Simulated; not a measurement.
Timings for C2H6GaN: PBE, CCSD(T) and more

C2H6GaN (SMILES C=C[NH][GaH2]) has 10 atoms, and is taken here as neutral and with spin multiplicity 1. A run at the CCSD(T)/cc-pVDZ level (99 basis functions) took 48 s, on 1 thread of an Arm Neoverse V2. Every run below took under a minute.

Neighbour distances include: Ga–N 1.83 Å, C–N 1.38 Å, C–C 1.33 Å, Ga–H 1.56 Å. Single points, computed with an electronic-structure code. Settings: cc-pVDZ (99 functions). Each one ran with 1 thread of an Arm Neoverse V2.

Method   Energy (hartree)  Correlation energy (hartree)  HOMO–LUMO gap (eV)  Wall time  Notes
PBE      −2058.90724       –                             3.06                9.9 s
revPBE   −2059.19901       –                             3.08                9.9 s
r²SCAN   −2059.28733       –                             3.46                21 s
HF       −2056.88348       –                             9.81                4.8 s
B3LYP    −2059.43382       –                             4.35                12 s
PBE0     −2058.96510       –                             4.80                12 s
ωB97X    −2059.38933       –                             8.87                41 s
B2PLYP   −2058.82003       –                             –                   19 s       12 frozen orbitals
MP2      −2057.41094       −0.52745                      –                   6.0 s      12 frozen orbitals
CCSD(T)  −2057.47514       −0.59165                      –                   48 s       12 frozen orbitals

On like hardware and at like settings, PBE0 took about 1.2 times as long as PBE, B2PLYP about 1.9 times and MP2 about 0.61 times. A ratio under one can come from fewer iterations or a quieter host. No ratio to PBE is drawn for CCSD(T), since the runs differ in settings. MP2 gives 89 % of the correlation energy of CCSD(T).

The CCSD(T) run was launched with:
    dft run input.yaml --threads 1 --pin off --max-ram 2610MiB --events-out events.jsonl --progress --plain --runs-dir runs

Each time is the wall time of a single run on a host shared with other jobs, which makes it rough. The times of the program are those of a development build of December 2026. Unless noted, its times include a search for a lower state from other starts. The results hold for the settings shown, and need not be converged.
